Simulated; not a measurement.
# How long does r²SCAN take for CH4BGaO?

CH4BGaO has 8 atoms, and is taken here as neutral and with spin multiplicity 1. A run at the r²SCAN-D4/def2-SVP level (94 basis functions) needed 1.6 s, on 2 threads of an Arm Neoverse V1.

Neighbour distances include: Ga–O 2.22 Å, Ga–C 2.35 Å, B–O 1.45 Å, B–C 1.48 Å. Single points, computed with an electronic-structure code. Each run used 2 threads of an Arm Neoverse V1.

| Method | Basis | Energy (hartree) | Wall time | Notes |
| --- | --- | --- | --- | --- |
| r²SCAN-D4 | def2-SVP (94 functions) | −2065.03125 | 1.6 s | no search from other starts |
| HF | STO-3G (37 functions) | −2038.79253 | 0.84 s |  |

No cost ratio is given, since the runs differ in settings.

The r²SCAN-D4/def2-SVP run was launched with `dft run input.yaml --threads 2 --pin off --max-ram 4350MiB --events-out events.jsonl --progress --plain --runs-dir runs`.

Times are wall-clock times, each measured once on a shared host, where other jobs can slow it. The program was a development build of December 2026, and later builds may differ in speed. Unless noted, its times include a search for a lower state from other starts. The results hold for the settings shown, and need not be converged.
